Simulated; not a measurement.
# The cost of calculations on Be5S5

Be5S5 has 10 atoms, and is taken here with a charge of −1 and with spin multiplicity 2. A run at the RPA@PBE/def2-SVPD level (195 basis functions) took 15 s, on 4 threads of an Arm Neoverse V1, building on an earlier run. Every run below took under a minute.

Neighbour distances: Be–S 1.87 to 2.15 Å, Be–Be 2.28 to 2.40 Å. Single points, run with an electronic-structure code. Settings: unrestricted; no search from other starts; started from an earlier run. Hardware for each run: 4 threads of an Arm Neoverse V1.

| Method | Basis | Energy (hartree) | Correlation energy (hartree) | Wall time | Notes |
| --- | --- | --- | --- | --- | --- |
| PBE-D4 | def2-TZVPD (340 functions) | −2064.34621 | – | 20 s | also forces |
| revPBE-D4 | def2-TZVPD (340 functions) | −2064.99574 | – | 19 s |  |
| r²SCAN-D4 | def2-TZVPD (340 functions) | −2065.15965 | – | 35 s |  |
| HF | def2-TZVPD (340 functions) | −2061.40855 | – | 24 s |  |
| PBE0-D4 | def2-TZVPD (340 functions) | −2064.53146 | – | 31 s |  |
| MP2 | def2-SVPD (195 functions) | −2061.53309 | −0.87058 | 11 s | 25 frozen orbitals |
| RPA@PBE | def2-SVPD (195 functions) | −2061.99057 | −1.39448 | 15 s | 25 frozen orbitals |

No ratio to PBE-D4/def2-TZVPD is drawn for the higher levels, since the runs differ in settings. The highest filled level lies above zero in at least one run, where the extra charge is then held only by the finite basis.

The RPA@PBE/def2-SVPD run was launched with `dft run in.yaml --threads 4 --pin off --events-out ev --progress --plain --max-ram 4787MiB`.

Times are wall-clock times, each measured once on a host shared with other jobs, which makes it rough. The times of the program are those of a development build of December 2026. Results belong to these settings; their convergence is not shown here.
